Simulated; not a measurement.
# Timings for Ni8Si8F: LDA, r²SCAN and more

The system is a supercell of composition Ni8Si8F. A run at the r²SCAN level (17 atoms, 4×4×4 k mesh) took 46 s, on 4 threads of an Intel Xeon 6975P-C (Granite Rapids).

Cell: 17 atoms, edges of 6.549, 7.599 and 6.160 Å, angles of 55.7°, 73.4° and 51°, 11.50 Å³ per atom. Single points with forces, computed with an electronic-structure code. Settings: a 4×4×4 k mesh; no spin polarisation. Hardware for each run: 4 threads of an Intel Xeon 6975P-C (Granite Rapids).

| Method | Basis | Gap (eV) | Largest force (eV/Å) | Wall time |
| --- | --- | --- | --- | --- |
| LDA | PAW (an earlier set), 420 eV | none | 0.364 | 20 s |
| PBEsol | PAW (an earlier set), 420 eV | none | 0.143 | 17 s |
| r²SCAN | PAW (an earlier set), 500 eV | none | 0.377 | 46 s |

No ratio to LDA is drawn for r²SCAN, since the runs differ in settings.

The r²SCAN run was launched with `dft run input.yaml --threads 4 --pin off --max-ram 9420MiB --backend cpu --events-out ev --progress --plain --runs-dir out`.

Times are wall-clock times, each measured once on a host shared with other jobs, which makes it rough. The program was a development build of December 2026, and later builds may differ in speed. Results belong to these settings; their convergence is not shown here.
